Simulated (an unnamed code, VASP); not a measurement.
# TlBr: results and run times by method

The system is a crystal of composition TlBr. A run at the G₀W₀@PBE level (2 atoms, 4×4×4 k mesh) needed 1.8 min in VASP, with 4 MPI ranks on an Intel Xeon Platinum 8375C (Ice Lake).

Cell: 2 atoms, space group Pm-3m, edges of 3.979 Å, angles of 90°, 31.50 Å³ per atom. Single points, run with VASP 6.6.1. Settings: no spin polarisation.

| Method | Basis | k mesh | Gap (eV) | Pressure (GPa) | Correlation energy (eV/atom) | Wall time | Hardware | Notes |
| --- | --- | --- | --- | --- | --- | --- | --- | --- |
| PBE | PAW (Br, Tl_d), 500 eV | 5×5×5 | 2.62 | 1.2 | – | 5.9 s | 1 MPI rank, Intel Xeon Platinum 8488C (Sapphire Rapids) |  |
| PBEsol | PAW (Br, Tl_d), 380 eV | 5×5×5 | – | −1.3 | – | 16 s | 1 MPI rank, Intel Xeon 6975P-C (Granite Rapids) | also bands on a path |
| r²SCAN | PAW (Br, Tl_d), 550 eV | 4×4×4 | 2.30 | 0.4 | – | 29 s | 1 × NVIDIA H100 + 1 MPI rank, AMD EPYC 7R13 (Zen 3) |  |
| r²SCAN | PAW (Br, Tl_d), 380 eV | 5×5×5 | – | 0.2 | – | 61 s | 1 MPI rank, Intel Xeon 6975P-C (Granite Rapids) | also bands on a path |
| HF | PAW (Br, Tl_d), 400 eV | 4×4×4 | 7.82 | 5.4 | – | 7.1 min | 1 MPI rank, AMD EPYC 7R13 (Zen 3) |  |
| PBE0 | PAW (Br, Tl_d), 400 eV | 4×4×4 | 3.22 | 0.7 | – | 4.6 min | 1 MPI rank, Intel Xeon Platinum 8375C (Ice Lake) |  |
| RPA@PBE | PAW (Br_GW, Tl_d_GW), 350 eV | 3×3×3 | – | – | −13.710 | 7.0 min | 1 MPI rank, AMD EPYC 9R45 (Zen 5) | response to 200 eV, extrapolated; PRECFOCK = Fast |
| G₀W₀@PBE | PAW (Br_GW, Tl_d_GW), 300 eV | 4×4×4 | 2.88 | – | – | 1.8 min | 4 MPI ranks, Intel Xeon Platinum 8375C (Ice Lake) | 224 bands; screening to 130 eV; PRECFOCK = Fast |

On like hardware and at like settings, r²SCAN (CPU) took about 3.8 times as long as PBEsol. No ratio to PBEsol is drawn for the other higher levels, since the runs differ in hardware and settings. The 2.88 eV of G₀W₀@PBE is a quasiparticle gap; its starting point has 1.85 eV. The times of r²SCAN (GPU), HF and PBE0 include a first step with PBE, which took 12 s, 7.1 s and 5.6 s. Of the 1.8 min for G₀W₀@PBE, the GW step itself took 92 s. A busy host probably lengthened the run of HF.

The starting cell is the same as above. Relaxations of cell and atoms, computed with the unnamed code. Settings: no spin polarisation.

| Method | Basis | k mesh | Relaxed volume (Å³/atom) | Gap (eV) |
| --- | --- | --- | --- | --- |
| PBE-D4 | PAW, 420 eV | 7×7×7 | 35.22 | 2.44 |
| r²SCAN | PAW, 500 eV | 8×8×8 | 31.92 | 2.33 |
| HF | PAW, 420 eV | 4×4×4 | 40.68 | 8.58 |
| PBE0 | PAW, 420 eV | 4×4×4 | 32.77 | 3.30 |

No ratio to PBE-D4 is drawn for r²SCAN or PBE0, since the runs differ in hardware or settings.

The cell is the same as at the start above. Single points, computed with the unnamed code. Settings: plane waves to 420 eV with PAW; a 4×4×4 k mesh; no spin polarisation.

| Method | Gap (eV) | Pressure (GPa) | Notes |
| --- | --- | --- | --- |
| PBE | 1.85 | 1.4 | also forces and stress |
| PBE0 | 3.18 | 0.9 | also forces and stress |
| G₀W₀@PBE | 2.98 | – | 467 empty bands; screening to 220 eV; contour deformation |

No ratio to PBE is drawn for PBE0 or G₀W₀@PBE, since the runs differ in hardware and settings. From PBE to PBE0 the gap goes from 1.85 to 3.18 eV. The 2.98 eV of G₀W₀@PBE is a quasiparticle gap; its starting point has 1.85 eV.

Each step of the G₀W₀@PBE (VASP) run was launched with `mpirun -np 4 vasp_std > vasp.out`.

Each time is the wall time of a single run on a shared host, where other jobs can slow it. Other jobs may have used the GPU too. Gaps are read on the k mesh, which can miss the band edges. The results hold for the settings shown, and need not be converged.
